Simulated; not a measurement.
# GaAlHO at 14 levels of theory: results, times and hardware

GaAlHO has 4 atoms, and is taken here with a charge of +1 and with spin multiplicity 1. A run at the CCSDT(Q)/cc-pVDZ level (64 basis functions) needed 17 s, on 1 thread of an Arm Neoverse V2.

Neighbour distances: Ga–Al 2.68 Å, Ga–O 1.75 Å, O–H 0.95 Å. Single points, computed with an electronic-structure code. Settings: cc-pVDZ (64 functions). Each run used 1 thread of an Arm Neoverse V2.

| Method | Energy (hartree) | Correlation energy (hartree) | HOMO–LUMO gap (eV) | Wall time | Notes |
| --- | --- | --- | --- | --- | --- |
| PBE | −2242.33310 | – | 2.92 | 1.1 s |  |
| revPBE | −2242.62453 | – | – | 1.1 s |  |
| r²SCAN | −2242.75039 | – | – | 3.2 s | also forces |
| HF | −2240.37127 | – | – | 3.0 s | unrestricted |
| B3LYP | −2242.91057 | – | – | 1.8 s |  |
| r²SCANh | −2242.73323 | – | – | 3.3 s |  |
| ωB97M-V | −2242.70929 | – | 8.26 | 8.5 s | also forces |
| B2PLYP | −2242.24680 | – | – | 2.7 s | 20 frozen orbitals |
| MP2 | −2240.67684 | −0.30556 | – | 1.8 s | no frozen orbitals; no search from other starts; also forces |
| RPA@PBE | −2240.79013 | −0.45909 | – | 2.5 s | 20 frozen orbitals |
| MRCISD+Q(8,8) | −2240.67666 | – | – | 68 s | frozen core |
| CCSD(T) | −2240.67588 | −0.30461 | – | 3.5 s | 20 frozen orbitals; also forces |
| BCCD(T) | −2240.67607 | −0.30479 | – | 2.0 s | 20 frozen orbitals |
| CCSDT(Q) | −2240.67782 | −0.30653 | – | 17 s | 20 frozen orbitals |

At the same numerical settings on the same kind of machine, MRCISD+Q(8,8) took about 63 times as long as PBE, BCCD(T) about 1.8 times and CCSDT(Q) about 15 times. No ratio to PBE is drawn for some of the others, since the runs differ in settings. CCSDT(Q) lies 1.94 millihartree below CCSD(T).

The CCSDT(Q) run was launched with `dft run in.yaml --threads 1 --pin off --events-out ev --progress --plain --max-ram 2393MiB`.

Times are wall-clock times, each measured once on a shared host, where other jobs can slow it. The program was a development build of December 2026, and later builds may differ in speed. Unless noted, its times include a search for a lower state from other starts. Results belong to these settings; their convergence is not shown here.
